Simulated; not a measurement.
# AlB2H5: results and run times by method

AlB2H5 has 8 atoms, and is taken here as neutral and with spin multiplicity 1. A run at the CCSD(T)/def2-TZVPP level (174 basis functions) needed 19 s, on 2 threads of an Arm Neoverse V1. Every run below took under five minutes.

Neighbour distances: Al–B 2.15 to 2.35 Å, B–B 1.53 Å, Al–H 1.58 to 1.59 Å, B–H 1.18 to 1.23 Å. Single points, computed with an electronic-structure code. Hardware for each run: 2 threads of an Arm Neoverse V1.

| Method | Basis | Energy (hartree) | Correlation energy (hartree) | HOMO–LUMO gap (eV) | Dipole (D) | Wall time | Notes |
| --- | --- | --- | --- | --- | --- | --- | --- |
| BLYP-D4 | def2-TZVPP (174 functions) | −295.04816 | – | 2.73 | – | 1.9 s |  |
| revPBE-D4 | def2-TZVPP (174 functions) | −295.01946 | – | 2.76 | – | 1.8 s |  |
| B97M-V | def2-TZVPP (174 functions) | −295.04612 | – | 3.23 | – | 7.5 s |  |
| r²SCAN-D4 | def2-TZVPP (174 functions) | −295.00610 | – | 3.20 | 0.85 | 4.3 s | also forces |
| HSE06-D4 | def2-TZVPP (174 functions) | −294.86950 | – | 3.88 | – | 2.5 s |  |
| PBE0-D4 | def2-TZVPP (174 functions) | −294.88037 | – | 4.66 | – | 2.1 s |  |
| ωB97X-V | def2-TZVPP (174 functions) | −295.01781 | – | 9.07 | – | 7.0 s |  |
| B2PLYP | def2-TZVPP (174 functions) | −294.89112 | – | – | – | 3.7 s | 7 frozen orbitals |
| MP2 | def2-QZVPP (334 functions) | −294.45589 | −0.31817 | – | – | 13 s | 7 frozen orbitals |
| RPA@PBE | def2-TZVPP (174 functions) | −294.69212 | −0.59926 | – | – | 3.2 s | 7 frozen orbitals |
| CCSD(T) | def2-TZVPP (174 functions) | −294.48550 | −0.35763 | – | – | 19 s | 7 frozen orbitals |
| CCSDT | def2-SVP (71 functions) | −294.29116 | −0.30561 | – | – | 62 s | 7 frozen orbitals |

At the same numerical settings on the same kind of machine, B2PLYP/def2-TZVPP took about 1.9 times as long as BLYP-D4/def2-TZVPP, RPA@PBE/def2-TZVPP about 1.7 times and CCSD(T)/def2-TZVPP about 9.7 times. No ratio to BLYP-D4/def2-TZVPP is drawn for r²SCAN-D4/def2-TZVPP, MP2/def2-QZVPP or CCSDT/def2-SVP, since the runs differ in settings.

The CCSD(T)/def2-TZVPP run was launched with `dft run in.yaml --threads 2 --pin off --events-out ev --progress --plain --max-ram 4352MiB`.

Times are wall-clock times, each measured once on a shared host, where other jobs can slow it. The times of the program are those of a development build of December 2026. Unless noted, its times include a search for a lower state from other starts. Results belong to these settings; their convergence is not shown here.
